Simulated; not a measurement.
# The cost of calculations on C5H4F3NO

C5H4F3NO (SMILES N#CC1OCC1C(F)(F)F) has 14 atoms, and is taken here as neutral and with spin multiplicity 1. A run at the CCSD(T)/def2-SVP level (160 basis functions) needed 4.4 min, on 2 threads of an Intel Xeon at 2.5 GHz (Skylake/Cascade Lake).

Neighbour distances include: C–F 1.35 to 1.36 Å, C–O 1.44 to 1.45 Å, C–N 1.17 Å, C–C 1.47 to 1.55 Å. Single points, run with an electronic-structure code. Each one ran with 2 threads of an Intel Xeon at 2.5 GHz (Skylake/Cascade Lake).

| Method | Basis | Energy (hartree) | Correlation energy (hartree) | Wall time | Notes |
| --- | --- | --- | --- | --- | --- |
| MP2 | def2-TZVPP (366 functions) | −621.46274 | −1.95646 | 61 s | 10 frozen orbitals |
| CCSD(T) | def2-SVP (160 functions) | −620.39276 | −1.63063 | 4.4 min | 10 frozen orbitals |

No ratio is drawn from the two times, since the runs differ in settings.

Another geometry was used too. Neighbour distances include: C–F 1.34 Å, C–O 1.43 Å, C–N 1.14 Å, C–C 1.45 to 1.54 Å. Single point, run with an electronic-structure code. Settings: def2-SVP (160 functions); no search from other starts. r²SCAN-D4 took 7.5 s on 2 threads of an Intel Xeon at 2.5 GHz (Skylake/Cascade Lake). Result: energy −621.61819 hartree, HOMO–LUMO gap 5.94 eV.

The CCSD(T)/def2-SVP run was launched with `dft run input.yaml --threads 2 --pin off --max-ram 5220MiB --events-out events.jsonl --progress --plain --runs-dir runs`.

Each time is the wall time of a single run on a host shared with other jobs, which makes it rough. The program was a development build of December 2026, and later builds may differ in speed. Unless noted, its times include a search for a lower state from other starts. Results belong to these settings; their convergence is not shown here.
